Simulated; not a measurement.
# Timings for CH8Si2Sn: MP2 and CCSD(T)

CH8Si2Sn has 12 atoms, and is taken here as neutral and with spin multiplicity 1. A run at the CCSD(T)/def2-SVP level (116 basis functions) needed 7.5 s, on 2 threads of an Intel Xeon 6975P-C (Granite Rapids). Every run below took under ten seconds.

Neighbour distances include: Sn–Si 2.65 to 3.06 Å, Si–Si 2.33 Å, Si–C 1.88 Å, Sn–H 1.79 Å. Single points, run with an electronic-structure code. Settings: core potential. Each one ran with 2 threads of an Intel Xeon 6975P-C (Granite Rapids).

| Method | Basis | Energy (hartree) | Correlation energy (hartree) | Wall time | Notes |
| --- | --- | --- | --- | --- | --- |
| MP2 | def2-TZVPP (277 functions) | −834.51151 | −0.75796 | 6.0 s | 15 frozen orbitals |
| CCSD(T) | def2-SVP (116 functions) | −834.03908 | −0.54186 | 7.5 s | 15 frozen orbitals |

No ratio is drawn from the two times, since the runs differ in settings.

The CCSD(T)/def2-SVP run was launched with `dft run input.yaml --threads 2 --pin off --max-ram 4350MiB --events-out events.jsonl --progress --plain --runs-dir runs`.

Each time is the wall time of a single run on a host shared with other jobs, which makes it rough. The times of the program are those of a development build of December 2026. Unless noted, its times include a search for a lower state from other starts. Results belong to these settings; their convergence is not shown here.
